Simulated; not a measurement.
Timings for C2H8OSSi: PBE, CCSD(T) and more

C2H8OSSi has 13 atoms, and is taken here with a charge of +1 and with spin multiplicity 2. A run at the CCSD(T)/def2-TZVPP level (289 basis functions) needed 25 s, on one NVIDIA H100 GPU and 2 threads of an AMD EPYC 7R13 (Zen 3).

Neighbour distances include: Si–S 2.12 Å, Si–O 1.64 Å, C–S 1.82 Å, C–O 1.41 Å. Single points, run with an electronic-structure code. Settings: unrestricted. Each one ran with one NVIDIA H100 GPU and 2 threads of an AMD EPYC 7R13 (Zen 3).

Method     Basis                       Energy (hartree)  Correlation energy (hartree)  Wall time  Notes
PBE-D4     def2-TZVPP (289 functions)  −843.23770        –                             21 s
r²SCAN-D4  def2-TZVPP (289 functions)  −843.60636        –                             21 s
B3LYP-D4   def2-TZVPP (289 functions)  −843.80333        –                             16 s
PBE0-D4    def2-TZVPP (289 functions)  −843.30754        –                             18 s
ωB97M-V    def2-TZVPP (289 functions)  −843.61935        –                             18 s
B2PLYP     def2-TZVPP (289 functions)  −843.36624        –                             17 s       13 frozen orbitals
MP2        def2-QZVPP (551 functions)  −842.50843        −0.91077                      20 s       13 frozen orbitals
CCSD(T)    def2-TZVPP (289 functions)  −842.51472        −0.94541                      25 s       13 frozen orbitals

No ratio to PBE-D4/def2-TZVPP is drawn for the higher levels, because of different settings or searches for a lower state.

The CCSD(T)/def2-TZVPP run was launched with:
    dft run in.yaml --threads 2 --pin off --events-out ev --progress --plain --max-ram 32768MiB --backend cuda --devices 0, --max-vram 18GiB

Each time is the wall time of a single run on a shared host, where other jobs can slow it. Other jobs may have used the GPU too. The program was a development build of December 2026, and later builds may differ in speed. Unless noted, its times include a search for a lower state from other starts. The results hold for the settings shown, and need not be converged.
